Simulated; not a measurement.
# What PBE and CCSD(T) cost for C2H6BBr

C2H6BBr (SMILES BCCBr) has 10 atoms, and is taken here as neutral and with spin multiplicity 1. A run at the CCSD(T)/def2-TZVPP level (225 basis functions) finished in 2.1 min, on 4 threads of an Arm Neoverse V1. Every run below took under five minutes.

Neighbour distances include: C–Br 1.95 Å, C–C 1.51 Å, B–C 1.56 Å, C–H 1.09 to 1.11 Å. Single points, computed with an electronic-structure code. Hardware for each run: 4 threads of an Arm Neoverse V1.

| Method | Basis | Energy (hartree) | Correlation energy (hartree) | HOMO–LUMO gap (eV) | Dipole (D) | Wall time | Notes |
| --- | --- | --- | --- | --- | --- | --- | --- |
| PBE-D4 | def2-TZVPP (225 functions) | −2678.29903 | – | 4.06 | 2.19 | 2.2 s | also forces |
| r²SCAN-D4 | def2-TZVPP (225 functions) | −2678.75782 | – | 4.75 | 2.31 | 4.8 s | also forces |
| B3LYP-D4 | def2-TZVPP (225 functions) | −2678.89457 | – | 5.89 | 2.24 | 4.4 s | also forces |
| PBE0-D4 | def2-TZVPP (225 functions) | −2678.41262 | – | 6.37 | – | 2.8 s |  |
| ωB97X-V | def2-TZVPP (225 functions) | −2678.58111 | – | 10.99 | – | 7.5 s |  |
| B2PLYP | def2-TZVPP (225 functions) | −2678.35396 | – | – | – | 5.5 s | 12 frozen orbitals |
| MP2 | def2-QZVPP (440 functions) | −2677.47715 | −1.07277 | – | – | 22 s | 12 frozen orbitals |
| CCSD(T) | def2-TZVPP (225 functions) | −2677.14564 | −0.79557 | – | – | 2.1 min | 12 frozen orbitals |

At the same numerical settings on the same kind of machine, r²SCAN-D4/def2-TZVPP took about 2.2 times as long as PBE-D4/def2-TZVPP, and B3LYP-D4/def2-TZVPP about 2.0 times. No ratio to PBE-D4/def2-TZVPP is drawn for the other higher levels, since the runs differ in settings.

The CCSD(T)/def2-TZVPP run was launched with `dft run in.yaml --threads 4 --pin off --events-out ev --progress --plain --max-ram 10444MiB`.

Each time is the wall time of a single run on a shared host, where other jobs can slow it. The times of the program are those of a development build of December 2026. Unless noted, its times include a search for a lower state from other starts. Results belong to these settings; their convergence is not shown here.
